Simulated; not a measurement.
# ScSi11N15 at 3 levels of theory: results, times and hardware

The system is a supercell of composition ScSi11N15 with a charge of +1 per cell. A run at the HSE06 level (27 atoms, 1×1×1 shifted k mesh) finished in 28 s, on 8 threads of an Arm Neoverse V2, building on an earlier run. Every run below took under a minute.

Cell: 27 atoms, edges of 7.663, 7.663 and 5.852 Å, angles of 90°, 90° and 120°, 11.02 Å³ per atom. Single points with forces, run with an electronic-structure code. Settings: a 1×1×1 shifted k mesh; spin-polarised; total moment held. Each one ran with 8 threads of an Arm Neoverse V2.

| Method | Basis | Gap (eV) | Largest force (eV/Å) | Net moment (μB) | Wall time | Notes |
| --- | --- | --- | --- | --- | --- | --- |
| PBE | PAW (an earlier set), 550 eV | 1.29 | 0.023 | 1.00 | 4.1 s |  |
| r²SCAN | PAW (an earlier set), 500 eV | 1.98 | 0.363 | 1.00 | 8.8 s |  |
| HSE06 | PAW (an earlier set), 420 eV | 2.57 | 0.487 | 1.00 | 28 s | started from an earlier run; also populations, field gradients and analysis of states |

No ratio to PBE is drawn for r²SCAN or HSE06, since the runs differ in settings.

The HSE06 run was launched with `dft run input.yaml --threads 8 --pin off --max-ram 19783MiB --backend cpu --events-out ev --progress --plain --runs-dir out`.

Times are wall-clock times, each measured once on a shared host, where other jobs can slow it. The times of the program are those of a development build of December 2026. With spin, its times can include a search for a lower state. Gaps lie between the cell's highest filled and lowest empty level on the k mesh. The 1×1×1 mesh is coarse, and a denser one would cost more. Results belong to these settings; their convergence is not shown here.
